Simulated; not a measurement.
# The cost of calculations on CH5AlO2Si

CH5AlO2Si (SMILES O=[C]([AlH2])O[SiH3]) has 10 atoms, and is taken here as neutral and with spin multiplicity 1. A run at the CCSD(T)/def2-TZVPP level (247 basis functions) needed 1.9 min, on 4 threads of an Arm Neoverse V2.

Neighbour distances include: Si–O 1.70 Å, Al–C 2.02 Å, C–O 1.21 to 1.35 Å, Si–H 1.48 Å. Single points, computed with an electronic-structure code. Each run used 4 threads of an Arm Neoverse V2.

| Method | Basis | Energy (hartree) | Correlation energy (hartree) | HOMO–LUMO gap (eV) | Dipole (D) | Wall time | Notes |
| --- | --- | --- | --- | --- | --- | --- | --- |
| PBE-D4 | def2-TZVPP (247 functions) | −723.10263 | – | 2.97 | 1.26 | 2.4 s | also forces |
| r²SCAN-D4 | def2-TZVPP (247 functions) | −723.44645 | – | 3.46 | 1.34 | 4.6 s | also forces |
| PBE0-D4 | def2-TZVPP (247 functions) | −723.15214 | – | 5.21 | – | 2.7 s |  |
| ωB97M-V | def2-TZVPP (247 functions) | −723.49655 | – | 9.24 | 1.46 | 11 s | also forces |
| ωB97X-V | def2-TZVPP (247 functions) | −723.44987 | – | 9.58 | – | 7.5 s |  |
| B2PLYP | def2-TZVPP (247 functions) | −723.23100 | – | – | – | 5.5 s | 13 frozen orbitals |
| MP2 | def2-QZVPP (461 functions) | −722.38954 | −0.88189 | – | – | 19 s | 13 frozen orbitals |
| CCSD(T) | def2-TZVPP (247 functions) | −722.37199 | −0.88945 | – | – | 1.9 min | 13 frozen orbitals |

On like hardware and at like settings, r²SCAN-D4/def2-TZVPP took about 2.0 times as long as PBE-D4/def2-TZVPP, and ωB97M-V/def2-TZVPP about 4.5 times. No ratio to PBE-D4/def2-TZVPP is drawn for the other higher levels, since the runs differ in settings.

The CCSD(T)/def2-TZVPP run was launched with `dft run in.yaml --threads 4 --pin off --events-out ev --progress --plain --max-ram 10444MiB`.

Each time is the wall time of a single run on a host shared with other jobs, which makes it rough. The times of the program are those of a development build of December 2026. Unless noted, its times include a search for a lower state from other starts. Results belong to these settings; their convergence is not shown here.
